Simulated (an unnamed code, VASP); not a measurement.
# KP: results and run times by method

The system is a crystal of composition KP. A run at the r²SCAN level (4 atoms, 7×7×7 k mesh) needed 81 s in the unnamed code, on 1 thread of an Arm Neoverse V1, building on an earlier run.

Cell: 4 atoms, space group Immm, edges of 2.677, 4.740 and 9.948 Å, angles of 70.5°, 82.3° and 106.4°, 27.61 Å³ per atom. Single point with forces, stress and fields on a grid, run with VASP 6.6.1. Settings: plane waves to 500 eV with PAW (K_sv, P); a 5×5×5 k mesh; no spin polarisation; revPBE with 1 MPI rank on an AMD EPYC 9R14 (Zen 4). Result: no gap, pressure 0.1 GPa.

Another cell: 4 atoms, space group Immm, edges of 4.466, 4.804 and 9.163 Å, angles of 80.4°, 75.9° and 117.7°, 39.91 Å³ per atom. Single point with forces, stress, bands on a path, DOS, Bader charges, populations and fields on a grid, computed with the unnamed code. Settings: plane waves to 500 eV with PAW; a 7×7×7 k mesh; no spin polarisation; started from an earlier run. r²SCAN took 81 s on 1 thread of an Arm Neoverse V1. Result: no gap, pressure −1.6 GPa.

The r²SCAN run was launched with `dft run input.yaml --threads 1 --pin off --max-ram 2560MiB --backend cpu --events-out ev --progress --plain --runs-dir out`.

Each time is the wall time of a single run on a host shared with other jobs, which makes it rough. The unnamed code was a development build of December 2026, and later builds may differ in speed. The 5×5×5 mesh is coarse, and a denser one would cost more. Results belong to these settings; their convergence is not shown here.
